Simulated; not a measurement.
Timings for Cs3Sc2: PBE and r²SCAN

The system is a crystal of composition Cs3Sc2. A run at the r²SCAN level (5 atoms, 6×6×6 k mesh) needed 2.1 min, on 1 thread of an AMD EPYC 9R45 (Zen 5). Every run below took under five minutes.

Starting cell: 5 atoms, space group R-3m, edges of 6.252 Å, angles of 75.1°, 44.69 Å³ per atom. Relaxation of cell and atoms, computed with an electronic-structure code. Settings: plane waves to 420 eV with PAW; a 3×3×3 k mesh; no spin polarisation. PBE took 13 s on 1 thread of an AMD EPYC 9R45 (Zen 5). Result: relaxed volume 72.24 Å³/atom, no gap.

Another cell: 5 atoms, space group R-3m, edges of 15.828 Å, angles of 19.3°, 75.90 Å³ per atom. Single point with forces, stress and populations, run with an electronic-structure code. Settings: plane waves to 500 eV with PAW; a 6×6×6 k mesh; spin-polarised. r²SCAN took 2.1 min on 1 thread of an AMD EPYC 9R45 (Zen 5). Result: no gap, pressure 0.1 GPa, largest force 0.237 eV/Å, net moment 3.87 μB.

The r²SCAN run was launched with:
    dft run input.yaml --threads 1 --pin off --max-ram 2560MiB --backend cpu --events-out ev --progress --plain --runs-dir out

Times are wall-clock times, each measured once on a host shared with other jobs, which makes it rough. The program was a development build of December 2026, and later builds may differ in speed. With spin, its times can include a search for a lower state. Some runs may not have reached the lowest state. The results hold for the settings shown, and need not be converged.
